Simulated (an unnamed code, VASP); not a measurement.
# Ge7Si9 at 2 levels of theory: results, times and hardware

The system is a periodic cell of composition Ge7Si9. A run at the HSE06 level (64 atoms, 1×1×1 k mesh) finished in 28 s in the unnamed code, on one NVIDIA GB300 GPU and 8 threads of an Arm Neoverse V2.

Cell: 64 atoms, space group P1, edges of 11.068 Å, angles of 90°, 21.19 Å³ per atom. Single point with forces, populations and analysis of states, computed with the unnamed code. Settings: plane waves to 420 eV with PAW; a 1×1×1 k mesh; no spin polarisation. HSE06 took 28 s on one NVIDIA GB300 GPU and 8 threads of an Arm Neoverse V2. Result: gap 1.19 eV, largest force 0.029 eV/Å.

The cell is the same as above. Single point with forces and stress, run with VASP 6.6.1. Settings: plane waves to 520 eV with PAW (Ge_d, Si); a 1×1×1 shifted k mesh; no spin polarisation. PBEsol with 1 MPI rank on an Intel Xeon Platinum 8488C (Sapphire Rapids). Result: gap 1.72 eV, pressure 0.0 GPa, largest force 0.018 eV/Å.

Each time is the wall time of a single run on a shared host, where other jobs can slow it. Other jobs may have used the GPU too. The unnamed code was a development build of December 2026, and later builds may differ in speed. Gaps are read on the k mesh, which can miss the band edges. Results belong to these settings; their convergence is not shown here.
